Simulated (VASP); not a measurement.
# Timings for Mo15SiS32: PBEsol and HSE06

The system is a slab of composition Mo15SiS32. A run at the HSE06 level (48 atoms, 1×1×1 k mesh) took 33 min in VASP, on one NVIDIA H100 GPU and 4 MPI ranks on an AMD EPYC 7R13 (Zen 3).

Cell: 48 atoms, edges of 12.562, 12.562 and 18.000 Å, angles of 90°, 90° and 120°. Single points with forces and stress, computed with VASP 6.6.1. Settings: plane waves to 400 eV with PAW (Mo_sv, S, Si); a 1×1×1 k mesh; no spin polarisation.
- PBEsol: 19 min with 1 MPI rank on an AMD EPYC (Zen 5); largest force 0.120 eV/Å
- HSE06 (PRECFOCK = Fast): 33 min on one NVIDIA H100 GPU and 4 MPI ranks on an AMD EPYC 7R13 (Zen 3); largest force 0.230 eV/Å

No cost ratio is given, since the runs differ in hardware and settings. The time of HSE06 includes a first step with PBE, which took 5.7 min. A busy host probably lengthened the run of HSE06.

Each step of the HSE06 run was launched with `mpirun -np 4 vasp_gam > vasp.out`.

Times are wall-clock times, each measured once on a host shared with other jobs, which makes it rough. Other jobs may have used the GPU too. The results hold for the settings shown, and need not be converged.
